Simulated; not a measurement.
# Timings for FeF3: PBE, CCSD(T) and more

FeF3 has 4 atoms, and is taken here as neutral and with spin multiplicity 6, which need not be its ground state. A run at the CCSD(T)/def2-TZVPP level (157 basis functions) needed 6.4 min, on 2 threads of an Arm Neoverse V2, building on an earlier run. Every run below took under ten minutes.

Neighbour distances: Fe–F 1.75 Å. Single points, computed with an electronic-structure code. Settings: unrestricted. Each run used 2 threads of an Arm Neoverse V2.

| Method | Basis | Energy (hartree) | Correlation energy (hartree) | Wall time | Notes |
| --- | --- | --- | --- | --- | --- |
| BLYP-D4 | def2-TZVP (138 functions) | −1563.54197 | – | 2.9 s | no search from other starts; started from an earlier run |
| PBE-D4 | def2-TZVP (138 functions) | −1562.97356 | – | 2.9 s | no search from other starts; started from an earlier run |
| B97M-V | def2-TZVP (138 functions) | −1563.08975 | – | 11 s | no search from other starts; started from an earlier run |
| r²SCAN-D3(BJ)-ATM | ANO-RCC-VTZP (149 functions) | −1572.59214 | – | 15 s | also forces |
| HF | def2-TZVP (138 functions) | −1561.01006 | – | 1.9 s | no search from other starts; started from an earlier run |
| B3LYP-D4 | def2-TZVP (138 functions) | −1563.51404 | – | 4.0 s | no search from other starts; started from an earlier run |
| HSE06-D4 | def2-TZVP (138 functions) | −1562.95127 | – | 4.2 s | no search from other starts; started from an earlier run |
| ωB97M-V | def2-TZVP (138 functions) | −1563.32576 | – | 11 s | no search from other starts; started from an earlier run |
| B2PLYP | def2-TZVP (138 functions) | −1563.11462 | – | 6.0 s | 8 frozen orbitals; no search from other starts; started from an earlier run |
| MP2 | def2-TZVP (138 functions) | −1562.16897 | −1.15891 | 2.9 s | 8 frozen orbitals; no search from other starts; started from an earlier run |
| RPA@PBE | def2-TZVP (138 functions) | −1562.64569 | −1.82347 | 5.5 s | 8 frozen orbitals; no search from other starts; started from an earlier run |
| CCSD(T) | def2-TZVPP (157 functions) | −1562.32338 | −1.30365 | 6.4 min | 8 frozen orbitals; no search from other starts; started from an earlier run |

No ratio to PBE-D4/def2-TZVP is drawn for the higher levels, because of different settings or a start from an earlier run.

Neighbour distances at the start: Fe–F 1.73 to 1.74 Å. Geometry optimisations, computed with an electronic-structure code. Settings: x2c-TZVPPall (157 functions); unrestricted. Hardware for each run: 4 threads of an Arm Neoverse V1.

| Method | Energy (hartree) | Wall time | Notes |
| --- | --- | --- | --- |
| PBE | −1572.20472 | 13 s |  |
| r²SCAN | −1572.57082 | 25 s |  |
| B3LYP | −1572.73310 | 19 s |  |
| B2PLYP | −1572.35651 | 75 s | 8 frozen orbitals |

No ratio to PBE is drawn for r²SCAN, B3LYP or B2PLYP, because of possibly different numbers of steps.

The CCSD(T)/def2-TZVPP run was launched with `dft run in.yaml --threads 2 --pin off --events-out ev --progress --plain --max-ram 4352MiB`.

Times are wall-clock times, each measured once on a host shared with other jobs, which makes it rough. The times of the program are those of a development build of December 2026. Unless noted, its times include a search for a lower state from other starts. Results belong to these settings; their convergence is not shown here.
